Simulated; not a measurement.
# VMnS2: results and run times by method

The system is a crystal of composition VMnS2. A run at the r²SCAN level (4 atoms, 12×12×12 k mesh) took 77 s, on 1 thread of an Arm Neoverse V1.

Cell: 4 atoms, space group R-3m, edges of 5.962 Å, angles of 36°, 16.35 Å³ per atom. Single points with forces and stress, run with an electronic-structure code. Settings: a 12×12×12 k mesh; no spin polarisation. Each one ran with 1 thread of an Arm Neoverse V1.

| Method | Basis | Gap (eV) | Pressure (GPa) | Largest force (eV/Å) | Wall time |
| --- | --- | --- | --- | --- | --- |
| PBE | PAW, 420 eV | none | −17.6 | 0.995 | 20 s |
| r²SCAN | PAW, 500 eV | none | −17.4 | 1.034 | 77 s |

No cost ratio is given, since the runs differ in settings. The forces show that the atoms are well away from equilibrium.

The r²SCAN run was launched with `dft run input.yaml --threads 1 --pin off --max-ram 2560MiB --backend cpu --events-out ev --progress --plain --runs-dir out`.

Each time is the wall time of a single run on a shared host, where other jobs can slow it. The times of the program are those of a development build of December 2026. Results belong to these settings; their convergence is not shown here.
